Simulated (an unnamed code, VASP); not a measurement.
# MgSiSb2 at 2 levels of theory: results, times and hardware

The system is a crystal of composition MgSiSb2. A relaxation of cell and atoms at the r²SCAN+rVV10 level (8 atoms, 6×6×6 k mesh) took 46 min in VASP, with 1 MPI rank on an Intel Xeon (Emerald Rapids).

Starting cell: 8 atoms, space group I4_1/amd, edges of 7.019 Å, angles of 131.7°, 131.7° and 70.6°, 23.58 Å³ per atom. Relaxation of cell and atoms, run with VASP 6.6.1. Settings: plane waves to 660 eV with PAW (Mg, Sb, Si); a 6×6×6 k mesh; no spin polarisation. r²SCAN+rVV10 took 46 min with 1 MPI rank on an Intel Xeon (Emerald Rapids). Result: relaxed volume 23.91 Å³/atom, no gap.

The time of r²SCAN+rVV10 includes a first relaxation with PBE, which took 7.2 min.

Starting cell: 8 atoms, space group I4_1/amd, edges of 7.774 Å, angles of 132.8°, 132.8° and 68.9°, 31.00 Å³ per atom. Relaxation of cell and atoms, run with the unnamed code. Further output: fields on a grid. Settings: plane waves to 420 eV with PAW; a 6×6×6 k mesh; no spin polarisation; PBEsol. Result: relaxed volume 23.57 Å³/atom, no gap.

Each step of the r²SCAN+rVV10 run was launched with `mpirun -np 1 vasp_std > vasp.out`.

Times are wall-clock times, each measured once on a shared host, where other jobs can slow it. Results belong to these settings; their convergence is not shown here.
